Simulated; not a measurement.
# What PBE and CCSD(T) cost for BSiH6Cl

BSiH6Cl has 9 atoms, and is taken here as neutral and with spin multiplicity 1. A run at the CCSD(T)/def2-TZVPP level (199 basis functions) took 16 s, on 2 threads of an Intel Xeon 6975P-C (Granite Rapids).

Neighbour distances include: B–Cl 2.19 Å, B–Si 2.01 Å, Cl–H 1.29 Å, Si–H 1.49 to 1.50 Å. Single points, run with an electronic-structure code. Each run used 2 threads of an Intel Xeon 6975P-C (Granite Rapids).

| Method | Basis | Energy (hartree) | Correlation energy (hartree) | HOMO–LUMO gap (eV) | Wall time | Notes |
| --- | --- | --- | --- | --- | --- | --- |
| LDA | def2-TZVPP (199 functions) | −775.13658 | – | – | 0.75 s |  |
| PBE-D4 | def2-TZVPP (199 functions) | −777.74399 | – | – | 1.1 s |  |
| B97M-V | def2-TZVPP (199 functions) | −777.95203 | – | – | 4.3 s |  |
| r²SCAN-D4 | def2-TZVPP (199 functions) | −778.05570 | – | – | 1.9 s |  |
| HF | STO-3G (29 functions) | −767.97436 | – | – | 0.10 s |  |
| B3LYP-D4 | def2-TZVPP (199 functions) | −778.19432 | – | – | 1.4 s |  |
| PBE0-D4 | def2-TZVPP (199 functions) | −777.82254 | – | 7.20 | 1.6 s |  |
| ωB97M-V | def2-TZVPP (199 functions) | −778.05316 | – | – | 4.0 s |  |
| B2PLYP | def2-TZVPP (199 functions) | −777.84651 | – | – | 2.8 s | 11 frozen orbitals |
| MP2 | def2-QZVPP (377 functions) | −777.10673 | −0.49387 | – | 10 s | 11 frozen orbitals |
| RPA@PBE | def2-TZVPP (199 functions) | −777.40298 | −0.85479 | – | 2.4 s | 11 frozen orbitals |
| CCSD(T) | def2-TZVPP (199 functions) | −777.12455 | −0.53503 | – | 16 s | 11 frozen orbitals |

At the same numerical settings on the same kind of machine, B2PLYP/def2-TZVPP took about 2.4 times as long as PBE-D4/def2-TZVPP, RPA@PBE/def2-TZVPP about 2.1 times and CCSD(T)/def2-TZVPP about 13 times. No ratio to PBE-D4/def2-TZVPP is drawn for MP2/def2-QZVPP, since the runs differ in settings.

The CCSD(T)/def2-TZVPP run was launched with `dft run in.yaml --threads 2 --pin off --events-out ev --progress --plain --max-ram 4352MiB`.

Each time is the wall time of a single run on a shared host, where other jobs can slow it. The program was a development build of December 2026, and later builds may differ in speed. Unless noted, its times include a search for a lower state from other starts. Results belong to these settings; their convergence is not shown here.
